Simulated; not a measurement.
The cost of calculations on GaAl3N4

The system is a periodic cell of composition GaAl3N4. A run at the HSE06 level (32 atoms, 6×6×1 k mesh) finished in 57 s, on 16 threads of an Intel Xeon at 2.7 GHz. Every run below took under a minute.

Cell: 32 atoms, space group P3m1, edges of 3.130, 3.130 and 40.758 Å, angles of 90°, 90° and 120°, 10.81 Å³ per atom. Single points, run with an electronic-structure code. Settings: plane waves to 420 eV with PAW (an earlier set); no spin polarisation. Each run used 16 threads of an Intel Xeon at 2.7 GHz.

Method  k mesh  Gap (eV)  Wall time
PBE     8×8×1   2.29      4.8 s
HSE06   6×6×1   3.53      57 s

No ratio is drawn from the two times, since the runs differ in settings.

The HSE06 run was launched with:
    dft run input.yaml --threads 16 --pin off --max-ram 49152MiB --backend cpu --events-out ev --progress --plain --runs-dir out

Times are wall-clock times, each measured once on a host shared with other jobs, which makes it rough. The times of the program are those of a development build of December 2026. Gaps are read on the k mesh, which can miss the band edges. Results belong to these settings; their convergence is not shown here.
